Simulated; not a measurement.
Timings for SiNH4OBr: RPBE and B2GP-PLYP

SiNH4OBr has 8 atoms, and is taken here with a charge of +1 and with spin multiplicity 2. A run at the B2GP-PLYP/pcseg-2 level (193 basis functions) took 26 s, on 4 threads of an Intel Xeon Platinum 8581C (Emerald Rapids). Every run below took under a minute.

Neighbour distances include: Si–Br 2.23 Å, Si–O 1.63 Å, Si–N 1.70 Å, Si–H 1.47 Å. Single points with forces, computed with an electronic-structure code. Settings: unrestricted. Hardware for each run: 4 threads of an Intel Xeon Platinum 8581C (Emerald Rapids).

Method     Basis                        Energy (hartree)  Wall time  Notes
RPBE       aug-cc-pVTZ (293 functions)  −2995.72574       11 s       density fitting
B2GP-PLYP  pcseg-2 (193 functions)      −2995.06824       26 s       16 frozen orbitals

No ratio is drawn from the two times, since the runs differ in settings.

The B2GP-PLYP/pcseg-2 run was launched with:
    dft run in.yaml --threads 4 --pin off --events-out ev --progress --plain --max-ram 10444MiB

Each time is the wall time of a single run on a host shared with other jobs, which makes it rough. The times of the program are those of a development build of December 2026. Unless noted, its times include a search for a lower state from other starts. Results belong to these settings; their convergence is not shown here.
